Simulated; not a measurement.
# What r²SCAN and PBE0 cost for AlSiH2OF

AlSiH2OF (SMILES F[SiH2][O][Al]) has 6 atoms, and is taken here as neutral and with spin multiplicity 3, which need not be its ground state. A run at the PBE0/def2-TZVPD level (184 basis functions) needed 2.8 min, on 1 thread of an Intel Xeon at 2.5 GHz (Skylake/Cascade Lake). Every run below took under five minutes.

Neighbour distances: Si–F 1.63 Å, Si–O 1.63 Å, Al–O 1.73 Å, Si–H 1.48 Å. Single point, computed with an electronic-structure code. Settings: def2-TZVPD (184 functions); unrestricted. PBE0 took 2.8 min on 1 thread of an Intel Xeon at 2.5 GHz (Skylake/Cascade Lake). Result: energy −707.91870 hartree.

Another geometry was used too. Neighbour distances: Si–F 1.61 Å, Si–O 1.63 Å, Al–O 1.68 Å, Si–H 1.45 Å. Single point, run with an electronic-structure code. Settings: def2-SVP (74 functions); unrestricted; no search from other starts. r²SCAN-D4 took 20 s on 1 thread of an Intel Xeon at 2.5 GHz (Skylake/Cascade Lake). Result: energy −707.78291 hartree.

The PBE0/def2-TZVPD run was launched with `dft run input.yaml --threads 1 --pin off --max-ram 2610MiB --events-out events.jsonl --progress --plain --runs-dir runs`.

Times are wall-clock times, each measured once on a shared host, where other jobs can slow it. The times of the program are those of a development build of December 2026. Unless noted, its times include a search for a lower state from other starts. Results belong to these settings; their convergence is not shown here.
